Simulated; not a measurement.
# Timings for C2H7BN2S: MP2 and CCSD(T)

C2H7BN2S (SMILES CC(=S)NBN) has 13 atoms, and is taken here as neutral and with spin multiplicity 3, which need not be its ground state. A run at the CCSD(T)/def2-SVP level (123 basis functions) took 1.9 min, on 2 threads of an Intel Xeon at 2.7 GHz.

Neighbour distances include: C–S 1.76 Å, C–N 1.40 Å, C–C 1.49 Å, B–N 1.40 to 1.44 Å. Single points, computed with an electronic-structure code. Settings: unrestricted. Each run used 2 threads of an Intel Xeon at 2.7 GHz.
- MP2 (def2-TZVPP, 295 functions; 10 frozen orbitals): 40 s; energy −612.02431 hartree, correlation energy −0.98191 hartree
- CCSD(T) (def2-SVP, 123 functions; 10 frozen orbitals): 1.9 min; energy −611.54204 hartree, correlation energy −0.87809 hartree

No cost ratio is given, since the runs differ in settings.

The CCSD(T)/def2-SVP run was launched with `dft run input.yaml --threads 2 --pin off --max-ram 4350MiB --events-out events.jsonl --progress --plain --runs-dir runs`.

Each time is the wall time of a single run on a host shared with other jobs, which makes it rough. The program was a development build of December 2026, and later builds may differ in speed. Unless noted, its times include a search for a lower state from other starts. Results belong to these settings; their convergence is not shown here.
